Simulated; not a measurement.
# Timings for In14SiO24: PBE, HSE06 and more

The system is a supercell of composition In14SiO24 with a charge of −2 per cell. A run at the HSE06 level (39 atoms, 1×1×1 shifted k mesh) needed 29 s, on 8 threads of an Intel Xeon Platinum 8488C (Sapphire Rapids), building on an earlier run. Every run below took under a minute.

Cell: 39 atoms, edges of 8.910 Å, angles of 109.5°, 13.96 Å³ per atom. Single points with forces, computed with an electronic-structure code. Settings: a 1×1×1 shifted k mesh; no spin polarisation. Hardware for each run: 8 threads of an Intel Xeon Platinum 8488C (Sapphire Rapids).

| Method | Basis | Gap (eV) | Largest force (eV/Å) | Wall time | Notes |
| --- | --- | --- | --- | --- | --- |
| PBE | PAW (an earlier set), 550 eV | 3.10 | 0.027 | 6.0 s |  |
| r²SCAN | PAW (an earlier set), 500 eV | 3.60 | 0.251 | 6.7 s |  |
| HSE06 | PAW (an earlier set), 420 eV | 4.66 | 0.395 | 29 s | started from an earlier run; also populations and analysis of states |

No ratio to PBE is drawn for r²SCAN or HSE06, since the runs differ in settings.

The HSE06 run was launched with `dft run input.yaml --threads 8 --pin off --max-ram 18841MiB --backend cpu --events-out ev --progress --plain --runs-dir out`.

Times are wall-clock times, each measured once on a host shared with other jobs, which makes it rough. The program was a development build of December 2026, and later builds may differ in speed. Gaps lie between the cell's highest filled and lowest empty level on the k mesh. The 1×1×1 mesh is coarse, and a denser one would cost more. Results belong to these settings; their convergence is not shown here.
